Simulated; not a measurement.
# What PBE and CCSD(T) cost for Cd2TeF2

Cd2TeF2 has 5 atoms, and is taken here as neutral and with spin multiplicity 1. A run at the CCSD(T)/def2-SVP level (116 basis functions) took 40 s, on 4 threads of an Arm Neoverse V2, building on an earlier run.

Neighbour distances: Cd–Te 2.61 Å, Cd–Cd 3.55 Å, Cd–F 1.94 Å. Single points, computed with an electronic-structure code. Settings: no search from other starts. Each run used 4 threads of an Arm Neoverse V2.

| Method | Basis | Energy (hartree) | Correlation energy (hartree) | HOMO–LUMO gap (eV) | Dipole (D) | Wall time | Notes |
| --- | --- | --- | --- | --- | --- | --- | --- |
| PBE-D4 | def2-TZVP (192 functions) | −803.27886 | – | 3.05 | – | 1.9 s | core potential; started from an earlier run |
| revPBE-D4 | def2-TZVP (192 functions) | −803.54433 | – | 3.09 | – | 1.9 s | core potential; started from an earlier run |
| B97M-V | def2-TZVP (192 functions) | −803.35648 | – | 3.36 | – | 9.0 s | core potential; started from an earlier run |
| r²SCAN-D4 | def2-TZVP (192 functions) | −803.59878 | – | 3.50 | 3.72 | 4.7 s | core potential; started from an earlier run; also forces |
| HF | STO-3G (91 functions) | −17566.57368 | – | 12.36 | – | 1.1 s |  |
| B3LYP-D4 | def2-TZVP (192 functions) | −803.66440 | – | 4.33 | – | 3.1 s | core potential; started from an earlier run |
| PBE0-D4 | def2-TZVP (192 functions) | −803.26777 | – | 4.83 | – | 3.1 s | core potential; started from an earlier run |
| ωB97M-V | def2-TZVP (192 functions) | −803.25718 | – | 8.50 | – | 9.0 s | core potential; started from an earlier run |
| MP2 | def2-TZVP (192 functions) | −801.78885 | −1.96990 | – | – | 3.2 s | 6 frozen orbitals; core potential; started from an earlier run |
| RPA@PBE | def2-TZVP (192 functions) | −802.34299 | −2.62058 | – | – | 7.0 s | 6 frozen orbitals; core potential; started from an earlier run |
| CCSD(T) | def2-SVP (116 functions) | −800.71007 | −1.23035 | – | – | 40 s | 6 frozen orbitals; core potential; started from an earlier run |

No ratio to PBE-D4/def2-TZVP is drawn for the higher levels, because of different settings or a start from an earlier run.

The CCSD(T)/def2-SVP run was launched with `dft run in.yaml --threads 4 --pin off --events-out ev --progress --plain --max-ram 3916MiB`.

Times are wall-clock times, each measured once on a shared host, where other jobs can slow it. The program was a development build of December 2026, and later builds may differ in speed. The results hold for the settings shown, and need not be converged.
